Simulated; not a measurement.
# Sr8Hf8O24 at 2 levels of theory: results, times and hardware

The system is a supercell of composition Sr8Hf8O24. A run at the HSE06 level (40 atoms, 1×1×1 shifted k mesh) finished in 1.8 min, on 8 threads of an Intel Xeon Platinum 8259CL (Cascade Lake). Every run below took under five minutes.

Cell: 40 atoms, edges of 8.211 Å, angles of 90°, 13.84 Å³ per atom. Single point with forces, populations and analysis of states, computed with an electronic-structure code. Settings: plane waves to 420 eV with PAW; a 1×1×1 shifted k mesh; no spin polarisation; symmetry off. HSE06 took 1.8 min on 8 threads of an Intel Xeon Platinum 8259CL (Cascade Lake). Result: gap 6.15 eV, largest force 0.147 eV/Å.

Starting cell: 40 atoms, edges of 8.211 Å, angles of 90°, 13.84 Å³ per atom. Its atoms' positions may differ from those above. Relaxation of the atoms, computed with an electronic-structure code. Further output: populations. Settings: plane waves to 420 eV with PAW; a 1×1×1 shifted k mesh; no spin polarisation; symmetry off. PBEsol took 58 s on 8 threads of an Intel Xeon Platinum 8259CL (Cascade Lake). Result: gap 4.49 eV.

The HSE06 run was launched with `dft run in.yaml --threads 8 --pin off --max-ram 13300MiB --runs-dir r --events-out ev --progress --plain`.

Each time is the wall time of a single run on a shared host, where other jobs can slow it. The program was a development build of December 2026, and later builds may differ in speed. Gaps lie between the cell's highest filled and lowest empty level on the k mesh. The 1×1×1 mesh is coarse, and a denser one would cost more. The results hold for the settings shown, and need not be converged.
